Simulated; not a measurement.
# BSiH5O4: results and run times by method

BSiH5O4 (SMILES OBO[SiH](O)O) has 11 atoms, and is taken here as neutral and with spin multiplicity 1. A run at the CCSD(T)/def2-SVP level (113 basis functions) needed 16 s, on 2 threads of an Arm Neoverse V1. Every run below took under a minute.

Neighbour distances include: Si–O 1.65 to 1.66 Å, B–O 1.35 to 1.38 Å, Si–H 1.48 Å, O–H 0.96 to 0.97 Å. Single points, computed with an electronic-structure code. Hardware for each run: 2 threads of an Arm Neoverse V1.

| Method | Basis | Energy (hartree) | Correlation energy (hartree) | Wall time | Notes |
| --- | --- | --- | --- | --- | --- |
| MP2 | def2-TZVPP (267 functions) | −617.58671 | −1.16928 | 7.2 s | 10 frozen orbitals |
| CCSD(T) | def2-SVP (113 functions) | −616.86183 | −0.97046 | 16 s | 10 frozen orbitals |

No cost ratio is given, since the runs differ in settings.

Another geometry was used too. Neighbour distances include: Si–O 1.61 to 1.63 Å, B–O 1.34 to 1.35 Å, Si–H 1.46 Å, O–H 0.95 to 0.96 Å. Single point, run with an electronic-structure code. Settings: def2-SVP (113 functions); no search from other starts. r²SCAN-D4 took 2.3 s on 2 threads of an Arm Neoverse V1. Result: energy −617.95112 hartree, HOMO–LUMO gap 8.44 eV.

The CCSD(T)/def2-SVP run was launched with `dft run input.yaml --threads 2 --pin off --max-ram 5220MiB --events-out events.jsonl --progress --plain --runs-dir runs`.

Times are wall-clock times, each measured once on a shared host, where other jobs can slow it. The program was a development build of December 2026, and later builds may differ in speed. Unless noted, its times include a search for a lower state from other starts. The results hold for the settings shown, and need not be converged.
